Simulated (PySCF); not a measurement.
# C12H18BrFSSi at 3 levels of theory: results, times and hardware

C12H18BrFSSi (SMILES CC(C)(C)[Si](C)(C)Sc1ccc(Br)cc1F) has 34 atoms, and is taken here as neutral and with spin multiplicity 1. An NMR calculation at the B3LYP/pcSseg-1 level (400 basis functions) finished in 4.3 min in PySCF, on 1 thread of an Intel Xeon Platinum 8375C (Ice Lake). Every run below took under ten minutes.

Neighbour distances include: C–Br 1.90 Å, Si–S 2.21 Å, C–S 1.76 Å, Si–C 1.90 to 1.93 Å. NMR calculations, computed with PySCF 2.14.0 (with in-house routines). Settings: pcSseg-1 (400 functions); density fitting. Each run used 1 thread of an Intel Xeon Platinum 8375C (Ice Lake).
- PBE: 5.9 min; mean C shielding 103.9 ppm, mean H shielding 29.80 ppm, HOMO–LUMO gap 3.73 eV
- B3LYP: 4.3 min; mean C shielding 101.8 ppm, mean H shielding 30.02 ppm, HOMO–LUMO gap 5.23 eV
- PBE0: 4.5 min; mean C shielding 107.8 ppm, mean H shielding 29.89 ppm, HOMO–LUMO gap 5.61 eV

On like hardware and at like settings, PBE0 took about 0.76 times as long as PBE. A ratio under one can come from fewer iterations or a quieter host. No ratio to PBE is drawn for B3LYP, because of possibly different loads on the hosts.

Each time is the wall time of a single run on a host shared with other jobs, which makes it rough. Results belong to these settings; their convergence is not shown here.
